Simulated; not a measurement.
# What LDA and CCSD(T) cost for C4H4S

C4H4S has 9 atoms, and is taken here as neutral and with spin multiplicity 1. A run at the CCSD(T)/def2-TZVPP level (222 basis functions) needed 2.1 min, on 2 threads of an Arm Neoverse V1. Every run below took under five minutes.

Neighbour distances: C–S 1.88 to 1.93 Å, C–C 1.31 to 1.47 Å, C–H 1.09 Å. Single points, run with an electronic-structure code. Each run used 2 threads of an Arm Neoverse V1.

| Method | Basis | Energy (hartree) | Correlation energy (hartree) | HOMO–LUMO gap (eV) | Dipole (D) | Wall time | Notes |
| --- | --- | --- | --- | --- | --- | --- | --- |
| LDA | def2-TZVPP (222 functions) | −550.10150 | – | 2.28 | – | 1.6 s |  |
| BLYP-D4 | def2-TZVPP (222 functions) | −552.85533 | – | 2.34 | – | 2.6 s |  |
| B97M-V | def2-TZVPP (222 functions) | −552.81217 | – | 2.95 | – | 12 s |  |
| r²SCAN-D4 | def2-TZVPP (222 functions) | −552.78472 | – | 2.78 | 1.91 | 6.5 s | also forces |
| HSE06-D4 | def2-TZVPP (222 functions) | −552.56390 | – | 3.68 | – | 4.0 s |  |
| PBE0-D4 | def2-TZVPP (222 functions) | −552.58033 | – | 4.46 | – | 3.8 s |  |
| ωB97X-V | def2-TZVPP (222 functions) | −552.78940 | – | 8.87 | – | 11 s |  |
| PBE-QIDH | def2-TZVPP (222 functions) | −552.45805 | – | – | – | 8.0 s | 9 frozen orbitals |
| MP2 | def2-QZVPP (418 functions) | −552.08416 | −0.87624 | – | – | 31 s | 9 frozen orbitals |
| RPA@PBE | def2-TZVPP (222 functions) | −552.45355 | −1.31447 | – | – | 7.5 s | 9 frozen orbitals |
| CCSD(T) | def2-TZVPP (222 functions) | −552.08020 | −0.89062 | – | – | 2.1 min | 9 frozen orbitals |

At the same numerical settings on the same kind of machine, PBE-QIDH/def2-TZVPP took about 5.0 times as long as LDA/def2-TZVPP, RPA@PBE/def2-TZVPP about 4.7 times and CCSD(T)/def2-TZVPP about 78 times. No ratio to LDA/def2-TZVPP is drawn for r²SCAN-D4/def2-TZVPP or MP2/def2-QZVPP, since the runs differ in settings.

The CCSD(T)/def2-TZVPP run was launched with `dft run in.yaml --threads 2 --pin off --events-out ev --progress --plain --max-ram 4352MiB`.

Each time is the wall time of a single run on a host shared with other jobs, which makes it rough. The program was a development build of December 2026, and later builds may differ in speed. Unless noted, its times include a search for a lower state from other starts. Results belong to these settings; their convergence is not shown here.
